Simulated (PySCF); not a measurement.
C3H3NOSSe: results and run times by method

C3H3NOSSe (SMILES Sc1conc1[SeH]) has 10 atoms, and is taken here as neutral and with spin multiplicity 1. An NMR calculation at the PBE0/pcSseg-1 level (165 basis functions) needed 28 s in PySCF, on 1 thread of an Arm Neoverse N1. Every run below took under a minute.

Neighbour distances include: C–Se 1.87 Å, C–S 1.75 Å, N–O 1.35 Å, C–O 1.34 Å. NMR calculations, run with PySCF 2.14.0 (with in-house routines). Settings: pcSseg-1 (165 functions); density fitting; continuum solvent, water. Each one ran with 1 thread of an Arm Neoverse N1.

Method  Mean C shielding (ppm)  Mean H shielding (ppm)  HOMO–LUMO gap (eV)  Wall time
LDA     32.0                    25.56                   4.04                15 s
PBE0    37.4                    25.97                   6.13                28 s

At the same numerical settings on the same kind of machine, PBE0 took about 1.8 times as long as LDA.

Times are wall-clock times, each measured once on a shared host, where other jobs can slow it. Results belong to these settings; their convergence is not shown here.
